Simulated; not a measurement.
# The cost of calculations on VIn3

The system is a crystal of composition VIn3. A relaxation of cell and atoms at the r²SCAN level (4 atoms, 10×10×10 k mesh) took 5.5 min, on 1 thread of an Arm Neoverse V1.

Starting cell: 4 atoms, space group Pm-3m, edges of 4.422 Å, angles of 90°, 21.62 Å³ per atom. Relaxation of cell and atoms, computed with an electronic-structure code. Further output: populations. Settings: plane waves to 500 eV with PAW; a 10×10×10 k mesh; spin-polarised. r²SCAN took 5.5 min on 1 thread of an Arm Neoverse V1. Result: relaxed volume 21.13 Å³/atom, no gap, net moment 2.74 μB.

Starting cell: 4 atoms, space group Pm-3m, edges of 4.375 Å, angles of 90°, 20.94 Å³ per atom. Relaxation of cell and atoms, computed with an electronic-structure code. Further output: populations. Settings: plane waves to 420 eV with PAW; a 10×10×10 k mesh; spin-polarised. PBEsol took 1.7 min on 1 thread of an Arm Neoverse V2. Result: relaxed volume 20.27 Å³/atom, no gap, net moment 2.34 μB.

The r²SCAN run was launched with `dft run input.yaml --threads 1 --pin off --max-ram 2560MiB --backend cpu --events-out ev --progress --plain --runs-dir out`.

Each time is the wall time of a single run on a host shared with other jobs, which makes it rough. The times of the program are those of a development build of December 2026. With spin, its times can include a search for a lower state. Some runs may not have reached the lowest state. Results belong to these settings; their convergence is not shown here.
